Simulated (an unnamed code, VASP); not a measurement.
# What r²SCAN cost for ScGa3P4

The system is a crystal of composition ScGa3P4. A relaxation of cell and atoms at the r²SCAN+rVV10 level (8 atoms, 4×4×4 k mesh) finished in 14 min in VASP, with 1 MPI rank on an AMD EPYC (Zen 5).

Starting cell: 8 atoms, space group Pm-3m, edges of 5.173 Å, angles of 90°, 17.30 Å³ per atom. Relaxation of cell and atoms, run with VASP 6.6.1. Settings: plane waves to 550 eV with PAW (Ga_d, P, Sc_sv); a 4×4×4 k mesh; no spin polarisation. r²SCAN+rVV10 took 14 min with 1 MPI rank on an AMD EPYC (Zen 5). Result: relaxed volume 17.51 Å³/atom, no gap.

The time of r²SCAN+rVV10 includes a first relaxation with PBE, which took 2.8 min.

Starting cell: 8 atoms, space group P1, edges of 5.249, 5.152 and 5.281 Å, angles of 90.5°, 90.7° and 89.9°, 17.85 Å³ per atom. Relaxation of cell and atoms, run with the unnamed code. Settings: plane waves to 420 eV with PAW; a 4×4×4 k mesh; no spin polarisation; PBEsol. Result: relaxed volume 16.94 Å³/atom, no gap.

Each step of the r²SCAN+rVV10 run was launched with `mpirun -np 1 vasp_std > vasp.out`.

Times are wall-clock times, each measured once on a shared host, where other jobs can slow it. The unnamed code was a development build of December 2026. The results hold for the settings shown, and need not be converged.
